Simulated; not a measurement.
# What PBE and MP2 cost for MoOCl2F2

MoOCl2F2 has 6 atoms, and is taken here with a charge of +1 and with spin multiplicity 2. A run at the MP2/def2-SVP level (109 basis functions) finished in 98 s, on 1 thread of an Arm Neoverse V1. Every run below took under five minutes.

Neighbour distances: Mo–Cl 2.26 Å, Mo–F 1.84 Å, Mo–O 1.64 Å. Single points, run with an electronic-structure code. Settings: def2-SVP (109 functions); unrestricted; core potential. Hardware for each run: 1 thread of an Arm Neoverse V1.
- BLYP: 43 s; energy −1262.78475 hartree
- PBE: 42 s; energy −1262.22250 hartree
- HF: 1.8 min; energy −1259.41329 hartree
- MP2 (13 frozen orbitals): 98 s; energy −1260.64895 hartree, correlation energy −1.23566 hartree

No ratio to PBE is drawn for MP2, because of searches for a lower state. ⟨S²⟩ of the unrestricted determinant reaches 1.49, against 0.75 for a pure spin state.

Neighbour distances: Mo–Cl 2.26 Å, Mo–F 1.84 Å, Mo–O 1.64 Å. Single point, run with an electronic-structure code. Settings: def2-mTZVPP (159 functions); unrestricted; core potential. LC-ωPBE took 24 s on 4 threads of an Arm Neoverse V1. Result: energy −1262.98271 hartree.

The MP2/def2-SVP run was launched with `dft run molecule.yaml --threads 1 --pin off --max-ram 2610MiB --events-out events.jsonl --progress --plain --runs-dir runs`.

Times are wall-clock times, each measured once on a host shared with other jobs, which makes it rough. The times of the program are those of a development build of December 2026. Unless noted, its times include a search for a lower state from other starts. Results belong to these settings; their convergence is not shown here.
